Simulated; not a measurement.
# The cost of calculations on Ga2SeS3

The system is a crystal of composition Ga2SeS3. A run at the r²SCAN level (6 atoms, 12×12×2 k mesh) took 67 s, on 1 thread of an Intel Xeon Platinum 8259CL (Cascade Lake). Every run below took under five minutes.

Cell: 6 atoms, space group P3m1, edges of 3.530, 3.530 and 14.379 Å, angles of 90°, 90° and 120°, 25.86 Å³ per atom. Single points with forces and stress, computed with an electronic-structure code. Settings: a 12×12×2 k mesh; no spin polarisation. Each run used 1 thread of an Intel Xeon Platinum 8259CL (Cascade Lake).
- PBE (plane waves to 420 eV with PAW; also bands on a path, DOS, Bader charges, populations and fields on a grid): 4.0 min; no gap, pressure 0.0 GPa, largest force 0.003 eV/Å
- r²SCAN (plane waves to 500 eV with PAW): 67 s; no gap, pressure −1.8 GPa, largest force 0.324 eV/Å

No ratio is drawn from the two times, since the runs differ in settings.

The r²SCAN run was launched with `dft run input.yaml --threads 1 --pin off --max-ram 2560MiB --backend cpu --events-out ev --progress --plain --runs-dir out`.

Times are wall-clock times, each measured once on a shared host, where other jobs can slow it. The program was a development build of December 2026, and later builds may differ in speed. The results hold for the settings shown, and need not be converged.
